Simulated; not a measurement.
# How long does r²SCAN take for GaTeO3?

The system is a crystal of composition GaTeO3. A run at the r²SCAN level (10 atoms, 6×6×4 k mesh) needed 74 s, on 1 thread of an AMD EPYC (Zen 3). Every run below took under five minutes.

Cell: 10 atoms, space group P-3m1, edges of 5.778, 5.778 and 6.583 Å, angles of 90°, 90° and 120°, 19.03 Å³ per atom. Single points with forces and stress, run with an electronic-structure code. Settings: no spin polarisation. Each run used 1 thread of an AMD EPYC (Zen 3).

| Method | Basis | k mesh | Gap (eV) | Pressure (GPa) | Largest force (eV/Å) | Wall time |
| --- | --- | --- | --- | --- | --- | --- |
| PBE | PAW, 420 eV | 3×3×2 | 2.37 | 0.0 | 0.009 | 9.4 s |
| r²SCAN | PAW, 500 eV | 6×6×4 | 2.69 | −3.6 | 0.795 | 74 s |

No cost ratio is given, since the runs differ in settings.

The r²SCAN run was launched with `dft run input.yaml --threads 1 --pin off --max-ram 2560MiB --backend cpu --events-out ev --progress --plain --runs-dir out`.

Each time is the wall time of a single run on a shared host, where other jobs can slow it. The program was a development build of December 2026, and later builds may differ in speed. Gaps are read on the k mesh, which can miss the band edges. Results belong to these settings; their convergence is not shown here.
